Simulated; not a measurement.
# The cost of calculations on Li4H

Li4H has 5 atoms, and is taken here with a charge of +1 and with spin multiplicity 3, which need not be its ground state. A run at the CCSD(T)/def2-TZVPP level (90 basis functions) finished in 2.1 s, on 4 threads of an Arm Neoverse V2, building on an earlier run. Every run below took under ten seconds.

Neighbour distances: Li–Li 2.73 to 2.96 Å, Li–H 1.77 to 1.80 Å. Single points, computed with an electronic-structure code. Settings: unrestricted; no search from other starts; started from an earlier run. Each run used 4 threads of an Arm Neoverse V2.

| Method | Basis | Energy (hartree) | Correlation energy (hartree) | Wall time | Notes |
| --- | --- | --- | --- | --- | --- |
| PBE-D4 | def2-TZVP (62 functions) | −30.36253 | – | 0.45 s |  |
| r²SCAN-D4 | def2-TZVP (62 functions) | −30.44023 | – | 0.95 s |  |
| HF | def2-TZVP (62 functions) | −30.20031 | – | 0.15 s |  |
| B3LYP-D4 | def2-TZVP (62 functions) | −30.48911 | – | 0.50 s |  |
| BHLYP-D4 | def2-TZVP (62 functions) | −30.45007 | – | 0.50 s |  |
| HSE06-D4 | def2-TZVP (62 functions) | −30.37790 | – | 0.55 s |  |
| MP2 | def2-TZVP (62 functions) | −30.34923 | −0.14892 | 0.15 s | no frozen orbitals |
| RPA@PBE | def2-TZVP (62 functions) | −30.53684 | −0.34864 | 0.50 s | no frozen orbitals |
| CCSD(T) | def2-TZVPP (90 functions) | −30.39330 | −0.18780 | 2.1 s | no frozen orbitals |

No ratio to PBE-D4/def2-TZVP is drawn for the higher levels, because of different settings or a start from an earlier run.

The CCSD(T)/def2-TZVPP run was launched with `dft run in.yaml --threads 4 --pin off --events-out ev --progress --plain --max-ram 3916MiB`.

Each time is the wall time of a single run on a host shared with other jobs, which makes it rough. The program was a development build of December 2026, and later builds may differ in speed. Results belong to these settings; their convergence is not shown here.
